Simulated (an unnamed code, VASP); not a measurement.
# B2Si30: results and run times by method

The system is a supercell of composition B2Si30. A run at the HSE06 level (32 atoms, 1×1×1 shifted k mesh) took 4.5 min in VASP, with 1 MPI rank on an AMD EPYC (Zen 5).

Cell: 32 atoms, edges of 9.474 Å, angles of 109.5°, 20.46 Å³ per atom. Single points with forces and stress, run with VASP 6.6.1. Settings: no spin polarisation. Each run used 1 MPI rank on an AMD EPYC (Zen 5).

| Method | Basis | k mesh | Gap (eV) | Pressure (GPa) | Largest force (eV/Å) | Wall time | Notes |
| --- | --- | --- | --- | --- | --- | --- | --- |
| PBE | PAW (B, Si), 420 eV | 1×1×1 | – | −2.2 | 0.272 | 63 s | also fields on a grid |
| r²SCAN | PAW (B, Si), 460 eV | 1×1×1 shifted | 1.13 | −4.0 | 0.100 | 5.6 min | symmetry off |
| HSE06 | PAW (B, Si), 420 eV | 1×1×1 shifted | 1.64 | −4.6 | 0.140 | 4.5 min | PRECFOCK = Fast; symmetry off; also fields on a grid |

No ratio to PBE is drawn for r²SCAN or HSE06, since the runs differ in settings. The times of r²SCAN and HSE06 include a first step with PBE, which took 91 s and 65 s.

The cell is the same as above. Single points with forces, computed with the unnamed code. Settings: a 1×1×1 shifted k mesh; no spin polarisation. Each run used one NVIDIA H100 GPU and 2 threads of an AMD EPYC 7R13 (Zen 3).

| Method | Basis | Gap (eV) | Largest force (eV/Å) |
| --- | --- | --- | --- |
| LDA | PAW (an earlier set), 420 eV | 0.88 | 0.084 |
| r²SCAN | PAW (an earlier set), 500 eV | 1.12 | 0.089 |

Each step of the HSE06 run was launched with `mpirun -np 1 vasp_std > vasp.out`.

Times are wall-clock times, each measured once on a shared host, where other jobs can slow it. The unnamed code was a development build of December 2026. Gaps lie between the cell's highest filled and lowest empty level on the k mesh. The 1×1×1 mesh is coarse, and a denser one would cost more. Results belong to these settings; their convergence is not shown here.
